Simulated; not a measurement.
# CH2CaNaS at 2 levels of theory: results, times and hardware

CH2CaNaS has 6 atoms, and is taken here with a charge of −1 and with spin multiplicity 3, which need not be its ground state. A run at the CCSD(T)/def2-SVPD level (108 basis functions) needed 47 s, on 2 threads of an Arm Neoverse V2.

Neighbour distances include: Ca–S 2.72 Å, Na–Ca 3.04 Å, Na–S 2.69 Å, Ca–C 2.36 Å. Single points, run with an electronic-structure code. Settings: unrestricted. Hardware for each run: 2 threads of an Arm Neoverse V2.
- MP2 (def2-TZVPPD, 193 functions; 12 frozen orbitals): 14 s; energy −1275.92596 hartree, correlation energy −0.72628 hartree
- CCSD(T) (def2-SVPD, 108 functions; 12 frozen orbitals): 47 s; energy −1275.36679 hartree, correlation energy −0.48193 hartree

No cost ratio is given, since the runs differ in settings.

The CCSD(T)/def2-SVPD run was launched with `dft run input.yaml --threads 2 --pin off --max-ram 4350MiB --events-out events.jsonl --progress --plain --runs-dir runs`.

Each time is the wall time of a single run on a shared host, where other jobs can slow it. The program was a development build of December 2026, and later builds may differ in speed. Unless noted, its times include a search for a lower state from other starts. The results hold for the settings shown, and need not be converged.
